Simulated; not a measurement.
# BSiNH4F: results and run times by method

BSiNH4F (SMILES FBN[SiH2]) has 8 atoms, and is taken here as neutral and with spin multiplicity 2. A run at the CCSD(T)/def2-SVP level (80 basis functions) took 17 s, on 1 thread of an Arm Neoverse V1. Every run below took under a minute.

Neighbour distances include: Si–N 1.78 Å, B–F 1.34 Å, B–N 1.42 Å, Si–H 1.50 to 1.51 Å. Single points, computed with an electronic-structure code. Settings: unrestricted. Each run used 1 thread of an Arm Neoverse V1.

| Method | Basis | Energy (hartree) | Correlation energy (hartree) | Dipole (D) | Wall time | Notes |
| --- | --- | --- | --- | --- | --- | --- |
| PBE0 | def2-TZVPD (193 functions) | −471.17639 | – | 1.97 | 14 s | also forces |
| MP2 | def2-TZVPP (191 functions) | −470.66808 | −0.65886 | – | 7.8 s | 8 frozen orbitals |
| CCSD(T) | def2-SVP (80 functions) | −470.25156 | −0.56605 | – | 17 s | 8 frozen orbitals |

No ratio to PBE0/def2-TZVPD is drawn for MP2/def2-TZVPP or CCSD(T)/def2-SVP, since the runs differ in settings.

Another geometry was used too. Neighbour distances include: Si–N 1.74 Å, B–F 1.33 Å, B–N 1.39 Å, Si–H 1.45 to 1.46 Å. Single point, run with an electronic-structure code. Settings: def2-SVP (80 functions); unrestricted; no search from other starts. r²SCAN-D4 took 4.5 s on 1 thread of an Arm Neoverse V1. Result: energy −471.05973 hartree.

The CCSD(T)/def2-SVP run was launched with `dft run input.yaml --threads 1 --pin off --max-ram 2610MiB --events-out events.jsonl --progress --plain --runs-dir runs`.

Each time is the wall time of a single run on a shared host, where other jobs can slow it. The times of the program are those of a development build of December 2026. Unless noted, its times include a search for a lower state from other starts. Results belong to these settings; their convergence is not shown here.
